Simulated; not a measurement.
# CH6FNSi at 11 levels of theory: results, times and hardware

CH6FNSi (SMILES FCN[SiH3]) has 10 atoms, and is taken here as neutral and with spin multiplicity 1. A run at the CCSD(T)/def2-TZVPP level (219 basis functions) needed 1.8 min, on 2 threads of an Arm Neoverse V1. Every run below took under five minutes.

Neighbour distances include: Si–N 1.73 Å, C–F 1.40 Å, C–N 1.40 Å, Si–H 1.48 to 1.49 Å. Single points, run with an electronic-structure code. Each run used 2 threads of an Arm Neoverse V1.

| Method | Basis | Energy (hartree) | Correlation energy (hartree) | HOMO–LUMO gap (eV) | Dipole (D) | Wall time | Notes |
| --- | --- | --- | --- | --- | --- | --- | --- |
| LDA | def2-TZVPP (219 functions) | −483.26429 | – | 5.79 | – | 1.5 s |  |
| revPBE-D4 | def2-TZVPP (219 functions) | −485.80021 | – | 5.93 | – | 2.5 s |  |
| B97M-V | def2-TZVPP (219 functions) | −485.78623 | – | 6.48 | – | 12 s |  |
| r²SCAN-D4 | def2-TZVPP (219 functions) | −485.78387 | – | 6.67 | 1.67 | 6.0 s | also forces |
| HSE06-D4 | def2-TZVPP (219 functions) | −485.56372 | – | 7.35 | – | 3.5 s |  |
| PBE0-D4 | def2-TZVPP (219 functions) | −485.58027 | – | 8.13 | – | 3.3 s |  |
| r²SCANh-D4 | def2-TZVPP (219 functions) | −485.77272 | – | 7.47 | – | 6.0 s |  |
| B2PLYP | def2-TZVPP (219 functions) | −485.65247 | – | – | – | 6.0 s | 8 frozen orbitals |
| MP2 | def2-QZVPP (421 functions) | −485.13229 | −0.82085 | – | – | 23 s | 8 frozen orbitals |
| RPA@PBE | def2-TZVPP (219 functions) | −485.49536 | −1.25493 | – | – | 6.0 s | 8 frozen orbitals |
| CCSD(T) | def2-TZVPP (219 functions) | −485.11827 | −0.82520 | – | – | 1.8 min | 8 frozen orbitals |

With matching settings and hardware, B2PLYP/def2-TZVPP took about 4.0 times as long as LDA/def2-TZVPP, RPA@PBE/def2-TZVPP about 4.0 times and CCSD(T)/def2-TZVPP about 71 times. No ratio to LDA/def2-TZVPP is drawn for r²SCAN-D4/def2-TZVPP or MP2/def2-QZVPP, since the runs differ in settings.

The CCSD(T)/def2-TZVPP run was launched with `dft run in.yaml --threads 2 --pin off --events-out ev --progress --plain --max-ram 4352MiB`.

Times are wall-clock times, each measured once on a host shared with other jobs, which makes it rough. The times of the program are those of a development build of December 2026. Unless noted, its times include a search for a lower state from other starts. The results hold for the settings shown, and need not be converged.
